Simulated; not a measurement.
# C4H6BBr: results and run times by method

C4H6BBr (SMILES BC(=C)C=CBr) has 12 atoms, and is taken here as neutral and with spin multiplicity 1. A run at the r²SCAN-D4/def2-SVP level (132 basis functions) took 1.4 s, on 2 threads of an Intel Xeon 6975P-C (Granite Rapids). Every run below took under ten seconds.

Neighbour distances include: C–Br 1.89 Å, C–C 1.33 to 1.46 Å, B–C 1.55 Å, C–H 1.08 Å. Single points, computed with an electronic-structure code. Each one ran with 2 threads of an Intel Xeon 6975P-C (Granite Rapids).

| Method | Basis | Energy (hartree) | HOMO–LUMO gap (eV) | Wall time | Notes |
| --- | --- | --- | --- | --- | --- |
| r²SCAN-D4 | def2-SVP (132 functions) | −2754.40291 | 3.10 | 1.4 s | no search from other starts |
| HF | STO-3G (49 functions) | −2722.06298 | – | 0.28 s |  |

No cost ratio is given, since the runs differ in settings.

The r²SCAN-D4/def2-SVP run was launched with `dft run input.yaml --threads 2 --pin off --max-ram 5220MiB --events-out events.jsonl --progress --plain --runs-dir runs`.

Times are wall-clock times, each measured once on a shared host, where other jobs can slow it. The program was a development build of December 2026, and later builds may differ in speed. Unless noted, its times include a search for a lower state from other starts. Results belong to these settings; their convergence is not shown here.
